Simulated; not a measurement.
# Timings for B2P2H8: PBE, PBE0 and more

B2P2H8 has 12 atoms, and is taken here with a charge of +1 and with spin multiplicity 2. A run at the PBE0-D4/def2-TZVP level (184 basis functions) needed 4.0 s, on 4 threads of an Intel Xeon at 2.7 GHz, building on an earlier run. Every run below took under ten seconds.

Neighbour distances: B–P 1.99 Å, P–H 1.43 Å, B–H 1.22 Å. Single points, run with an electronic-structure code. Settings: def2-TZVP (184 functions); unrestricted; no search from other starts; started from an earlier run. Each run used 4 threads of an Intel Xeon at 2.7 GHz.

| Method | Energy (hartree) | Wall time |
| --- | --- | --- |
| PBE-D4 | −736.50521 | 3.1 s |
| r²SCAN-D4 | −736.81987 | 5.5 s |
| PBE0-D4 | −736.57693 | 4.0 s |

No ratio to PBE-D4 is drawn for r²SCAN-D4 or PBE0-D4, because of a start from an earlier run.

The PBE0-D4 run was launched with `dft run in.yaml --threads 4 --pin off --events-out ev --progress --plain --max-ram 3916MiB`.

Each time is the wall time of a single run on a shared host, where other jobs can slow it. The times of the program are those of a development build of December 2026. The results hold for the settings shown, and need not be converged.
